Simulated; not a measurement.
# Timings for C2H5FSeSi: PBE, CCSD(T) and more

C2H5FSeSi (SMILES CC1(F)[SiH2][Se]1) has 10 atoms, and is taken here as neutral and with spin multiplicity 1. A run at the CCSD(T)/def2-TZVPP level (253 basis functions) finished in 4.5 min, on 4 threads of an Arm Neoverse V1. Every run below took under five minutes.

Neighbour distances include: Si–Se 2.23 Å, C–Se 2.03 Å, Si–C 1.86 Å, C–F 1.37 Å. Single points, run with an electronic-structure code. Each run used 4 threads of an Arm Neoverse V1.

| Method | Basis | Energy (hartree) | Correlation energy (hartree) | HOMO–LUMO gap (eV) | Dipole (D) | Wall time | Notes |
| --- | --- | --- | --- | --- | --- | --- | --- |
| PBE-D4 | def2-TZVPP (253 functions) | −2869.48656 | – | 4.21 | 1.93 | 3.2 s | also forces |
| r²SCAN-D4 | def2-TZVPP (253 functions) | −2870.06445 | – | 4.70 | 2.10 | 6.5 s | also forces |
| PBE0-D4 | def2-TZVPP (253 functions) | −2869.59823 | – | 6.15 | – | 4.1 s |  |
| ωB97M-V | def2-TZVPP (253 functions) | −2869.96426 | – | 10.03 | 2.18 | 16 s | also forces |
| ωB97X-V | def2-TZVPP (253 functions) | −2869.86238 | – | 10.41 | – | 11 s |  |
| B2PLYP | def2-TZVPP (253 functions) | −2869.55827 | – | – | – | 8.0 s | 17 frozen orbitals |
| MP2 | def2-QZVPP (480 functions) | −2868.33035 | −1.33858 | – | – | 32 s | 17 frozen orbitals |
| CCSD(T) | def2-TZVPP (253 functions) | −2867.97992 | −1.05202 | – | – | 4.5 min | 17 frozen orbitals |

On like hardware and at like settings, r²SCAN-D4/def2-TZVPP took about 2.1 times as long as PBE-D4/def2-TZVPP, and ωB97M-V/def2-TZVPP about 4.9 times. No ratio to PBE-D4/def2-TZVPP is drawn for the other higher levels, since the runs differ in settings.

The CCSD(T)/def2-TZVPP run was launched with `dft run in.yaml --threads 4 --pin off --events-out ev --progress --plain --max-ram 10444MiB`.

Times are wall-clock times, each measured once on a host shared with other jobs, which makes it rough. The program was a development build of December 2026, and later builds may differ in speed. Unless noted, its times include a search for a lower state from other starts. The results hold for the settings shown, and need not be converged.
